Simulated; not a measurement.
# NH4O at 2 levels of theory: results, times and hardware

NH4O has 6 atoms, and is taken here with a charge of −1 and with spin multiplicity 1. A geometry optimisation at the PBE0-D4/def2-TZVPD level (113 basis functions) finished in 12 s, on 1 thread of an Arm Neoverse V2. Every run below took under a minute.

Neighbour distances at the start: O–H 0.97 Å, N–H 1.03 to 1.10 Å. No bond of normal length joins HO and NH3, which come within 1.61 Å. Geometry optimisations, run with an electronic-structure code. Settings: def2-TZVPD (113 functions). Each one ran with 1 thread of an Arm Neoverse V2.
- PBE0-D4: 12 s; energy −132.28903 hartree
- ωB97X-V: 39 s; energy −132.38821 hartree

No ratio is drawn from the two times, because of possibly different numbers of steps.

The PBE0-D4 run was launched with `dft run input.yaml --threads 1 --pin off --max-ram 2560MiB --backend cpu --events-out ev --progress --plain --runs-dir out`.

Times are wall-clock times, each measured once on a host shared with other jobs, which makes it rough. The program was a development build of December 2026, and later builds may differ in speed. Unless noted, its times include a search for a lower state from other starts. Results belong to these settings; their convergence is not shown here.
